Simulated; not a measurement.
The cost of calculations on CH7FSi

CH7FSi has 10 atoms, and is taken here as neutral and with spin multiplicity 1. A run at the CCSD(T)/def2-TZVPP level (202 basis functions) finished in 43 s, on 2 threads of an Intel Xeon Platinum 8259CL (Cascade Lake).

Neighbour distances: Si–C 1.86 Å, Si–H 1.48 to 1.50 Å, F–H 0.93 Å, C–H 1.09 Å. No bond of normal length joins CH6Si and HF, which come within 1.70 Å. The geometry need not be a minimum. Single points, computed with an electronic-structure code. Each one ran with 2 threads of an Intel Xeon Platinum 8259CL (Cascade Lake).

Method     Basis                       Energy (hartree)  Correlation energy (hartree)  HOMO–LUMO gap (eV)  Wall time  Notes
BLYP-D4    def2-TZVPP (202 functions)  −431.68849        –                             –                   2.4 s
PBE-D4     def2-TZVPP (202 functions)  −431.41228        –                             –                   2.9 s
B97M-V     def2-TZVPP (202 functions)  −431.61247        –                             –                   9.0 s
r²SCAN-D4  def2-TZVPP (202 functions)  −431.62631        –                             –                   3.2 s
HF         STO-3G (26 functions)       −425.07188        –                             –                   0.15 s
B3LYP-D4   def2-TZVPP (202 functions)  −431.76594        –                             –                   3.9 s
PBE0-D4    def2-TZVPP (202 functions)  −431.45402        –                             9.86                3.3 s
ωB97M-V    def2-TZVPP (202 functions)  −431.63273        –                             –                   11 s
B2PLYP     def2-TZVPP (202 functions)  −431.50559        –                             –                   5.5 s      7 frozen orbitals
MP2        def2-QZVPP (394 functions)  −431.04210        −0.63967                      –                   20 s       7 frozen orbitals
RPA@PBE    def2-TZVPP (202 functions)  −431.35875        −1.00941                      –                   5.0 s      7 frozen orbitals
CCSD(T)    def2-TZVPP (202 functions)  −431.03841        −0.65192                      –                   43 s       7 frozen orbitals

With matching settings and hardware, B2PLYP/def2-TZVPP took about 1.9 times as long as PBE-D4/def2-TZVPP, RPA@PBE/def2-TZVPP about 1.7 times and CCSD(T)/def2-TZVPP about 15 times. No ratio to PBE-D4/def2-TZVPP is drawn for MP2/def2-QZVPP, since the runs differ in settings.

The CCSD(T)/def2-TZVPP run was launched with:
    dft run in.yaml --threads 2 --pin off --events-out ev --progress --plain --max-ram 4352MiB

Times are wall-clock times, each measured once on a shared host, where other jobs can slow it. The times of the program are those of a development build of December 2026. Unless noted, its times include a search for a lower state from other starts. The results hold for the settings shown, and need not be converged.
